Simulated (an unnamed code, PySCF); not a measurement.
# The cost of calculations on C3H5BrSi

C3H5BrSi (SMILES CC#C[SiH2]Br) has 10 atoms, and is taken here as neutral and with spin multiplicity 1. A run at the CCSD(T)/def2-TZVPP level (253 basis functions) finished in 57 s in the unnamed code, on 4 threads of an AMD EPYC 9R45 (Zen 5).

Neighbour distances include: Si–Br 2.22 Å, Si–C 1.80 Å, C–C 1.21 to 1.45 Å, Si–H 1.48 Å. Single points, run with the unnamed code. Each one ran with 4 threads of an AMD EPYC 9R45 (Zen 5).

| Method | Basis | Energy (hartree) | Correlation energy (hartree) | HOMO–LUMO gap (eV) | Dipole (D) | Wall time | Notes |
| --- | --- | --- | --- | --- | --- | --- | --- |
| LDA | def2-TZVPP (253 functions) | −2975.20016 | – | 5.11 | – | 0.55 s |  |
| BLYP-D4 | def2-TZVPP (253 functions) | −2981.01275 | – | 5.24 | – | 0.80 s |  |
| B97M-V | def2-TZVPP (253 functions) | −2980.49557 | – | 5.80 | – | 3.0 s |  |
| r²SCAN-D4 | def2-TZVPP (253 functions) | −2980.91462 | – | 5.74 | 2.95 | 1.6 s | also forces |
| HSE06-D4 | def2-TZVPP (253 functions) | −2980.45650 | – | 6.55 | – | 1.3 s |  |
| PBE0-D4 | def2-TZVPP (253 functions) | −2980.46599 | – | 7.32 | – | 1.2 s |  |
| r²SCANh-D4 | def2-TZVPP (253 functions) | −2980.90729 | – | 6.50 | – | 1.8 s |  |
| B2PLYP | def2-TZVPP (253 functions) | −2980.41910 | – | – | – | 2.1 s | 17 frozen orbitals |
| MP2 | cc-pVTZ-DK (237 functions) | −3011.42526 | −0.81902 | – | – | 3.1 s | 17 frozen orbitals; also forces |
| RPA@PBE | def2-TZVPP (253 functions) | −2979.26955 | −1.39892 | – | – | 1.7 s | 17 frozen orbitals |
| CCSD(T) | def2-TZVPP (253 functions) | −2978.86943 | −0.94011 | – | – | 57 s | 17 frozen orbitals |

On like hardware and at like settings, B2PLYP/def2-TZVPP took about 0.70 times as long as B97M-V/def2-TZVPP, RPA@PBE/def2-TZVPP about 0.57 times and CCSD(T)/def2-TZVPP about 19 times. A ratio under one can come from fewer iterations or a quieter host. No ratio to B97M-V/def2-TZVPP is drawn for MP2/cc-pVTZ-DK, since the runs differ in settings.

Another geometry was used too. Neighbour distances include: Si–Br 2.24 Å, Si–C 1.83 Å, C–C 1.21 to 1.44 Å, Si–H 1.46 Å. TDDFT calculations with polarisability, computed with PySCF 2.14.0 (with in-house routines). Settings: def2-SVPD (165 functions); density fitting. Each run used 1 thread of an Arm Neoverse N1.

| Method | Lowest singlet excitation (eV) | HOMO–LUMO gap (eV) | Notes |
| --- | --- | --- | --- |
| OLYP | 5.28 | 5.22 | 3 singlets and 5 triplets; continuum solvent, tetrahydrofuran |
| PBE0 | 5.65 | 7.19 | 6 singlets and 2 triplets; also fields on a grid |

The CCSD(T)/def2-TZVPP run was launched with `dft run in.yaml --threads 4 --pin off --events-out ev --progress --plain --max-ram 10444MiB`.

Times are wall-clock times, each measured once on a shared host, where other jobs can slow it. The unnamed code was a development build of December 2026, and later builds may differ in speed. Unless noted, its times include a search for a lower state from other starts. Results belong to these settings; their convergence is not shown here.
